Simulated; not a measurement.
The cost of calculations on C10H18O4

C10H18O4 (SMILES CCC(CC(C)C(=O)OC)C(=O)OC) has 32 atoms, and is taken here as neutral and with spin multiplicity 3, which need not be its ground state. A run at the PBE0-D4/def2-SVP level (286 basis functions) took 47 s, on 6 threads of an Intel Xeon at 2.5 GHz. Every run below took under five minutes.

Neighbour distances: C–O 1.22 to 1.43 Å, C–C 1.52 to 1.55 Å, C–H 1.10 to 1.11 Å. Single points, computed with an electronic-structure code. Settings: unrestricted; no search from other starts. Each one ran with 6 threads of an Intel Xeon at 2.5 GHz.

Method   Basis                       Energy (hartree)  Dipole (D)  Wall time  Notes
PBE-D4   def2-SVP (286 functions)    −691.32195        –           62 s       started from an earlier run
LC-ωPBE  def2-mTZVP (340 functions)  −692.43040        2.21        42 s       also forces
PBE0-D4  def2-SVP (286 functions)    −691.37203        –           47 s

No ratio to PBE-D4/def2-SVP is drawn for LC-ωPBE/def2-mTZVP or PBE0-D4/def2-SVP, since the runs differ in settings.

The PBE0-D4/def2-SVP run was launched with:
    dft run in.yaml --threads 6 --pin off --events-out ev --progress --plain --max-ram 7833MiB

Times are wall-clock times, each measured once on a host shared with other jobs, which makes it rough. The program was a development build of December 2026, and later builds may differ in speed. Results belong to these settings; their convergence is not shown here.
